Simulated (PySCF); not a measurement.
# The cost of calculations on C4H3BO2

C4H3BO2 (SMILES C#CC#CB(O)O) has 10 atoms, and is taken here as neutral and with spin multiplicity 1. An NMR calculation at the BHandHLYP/pcSseg-2 level (294 basis functions) needed 61 s in PySCF, on 1 thread of an Arm Neoverse N1. Every run below took under five minutes.

Neighbour distances include: B–O 1.35 Å, C–C 1.22 to 1.37 Å, B–C 1.55 Å, O–H 0.96 Å. NMR calculations, computed with PySCF 2.14.0 (with in-house routines). Settings: pcSseg-2 (294 functions); density fitting. Each run used 1 thread of an Arm Neoverse N1.
- OPBE: 78 s; mean C shielding 108.1 ppm, mean H shielding 27.87 ppm, HOMO–LUMO gap 4.13 eV
- PBE: 79 s; mean C shielding 101.2 ppm, mean H shielding 27.85 ppm, HOMO–LUMO gap 4.08 eV
- BHandHLYP: 61 s; mean C shielding 104.2 ppm, mean H shielding 28.15 ppm, HOMO–LUMO gap 7.98 eV
- LC-ωPBE: 89 s; mean C shielding 102.0 ppm, mean H shielding 27.99 ppm, HOMO–LUMO gap 10.80 eV
- WP04: 68 s; mean C shielding 99.0 ppm, mean H shielding 28.34 ppm, HOMO–LUMO gap 5.09 eV

With matching settings and hardware, WP04 took about 0.86 times as long as PBE. A ratio under one can come from fewer iterations or a quieter host.

Each time is the wall time of a single run on a host shared with other jobs, which makes it rough. Results belong to these settings; their convergence is not shown here.
